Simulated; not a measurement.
# C15H10F6INO4S2: results and run times by method

C15H10F6INO4S2 (SMILES O=S1(=O)[N-]S(=O)(=O)C(F)(F)C(F)(F)C1(F)F.c1ccc([I+]c2ccccc2)cc1) has 39 atoms, and is taken here as neutral and with spin multiplicity 1. A run at the RPA@PBE/def2-SVP level (476 basis functions) finished in 17 s, on one NVIDIA H100 GPU and 2 threads of an AMD EPYC 7R13 (Zen 3), building on an earlier run. Every run below took under a minute.

Neighbour distances include: C–I 2.14 Å, S–O 1.48 Å, N–S 1.63 Å, C–S 1.90 Å. No bond of normal length joins C3F6NO4S2 and C12H10I, which come within 2.77 Å. Single points, computed with an electronic-structure code. Settings: no search from other starts; core potential; started from an earlier run. Each run used one NVIDIA H100 GPU and 2 threads of an AMD EPYC 7R13 (Zen 3).

| Method | Basis | Energy (hartree) | Correlation energy (hartree) | HOMO–LUMO gap (eV) | Dipole (D) | Wall time | Notes |
| --- | --- | --- | --- | --- | --- | --- | --- |
| PBE-D4 | def2-TZVP (990 functions) | −2625.01119 | – | 2.49 | – | 12 s | density fitting |
| r²SCAN-D4 | def2-TZVP (990 functions) | −2626.29184 | – | 2.99 | 10.18 | 17 s | density fitting; also forces |
| HF | def2-TZVP (990 functions) | −2616.45548 | – | 10.60 | – | 14 s | density fitting |
| PBE0-D4 | def2-TZVP (990 functions) | −2625.07888 | – | 4.83 | – | 14 s | density fitting |
| r²SCANh-D4 | def2-TZVP (990 functions) | −2626.17768 | – | 3.86 | – | 17 s | density fitting |
| MP2 | def2-SVP (476 functions) | −2618.64725 | −4.41002 | – | – | 17 s | 40 frozen orbitals |
| RPA@PBE | def2-SVP (476 functions) | −2620.52577 | −6.58427 | – | – | 17 s | 40 frozen orbitals |

No ratio to PBE-D4/def2-TZVP is drawn for the higher levels, because of different settings or a start from an earlier run. A busy host probably lengthened the runs of HF/def2-TZVP and PBE0-D4/def2-TZVP.

The RPA@PBE/def2-SVP run was launched with `dft run in.yaml --threads 2 --pin off --events-out ev --progress --plain --max-ram 32768MiB --backend cuda --devices 0, --max-vram 18GiB`.

Each time is the wall time of a single run on a host shared with other jobs, which makes it rough. Other jobs may have used the GPU too. The times of the program are those of a development build of December 2026. Results belong to these settings; their convergence is not shown here.
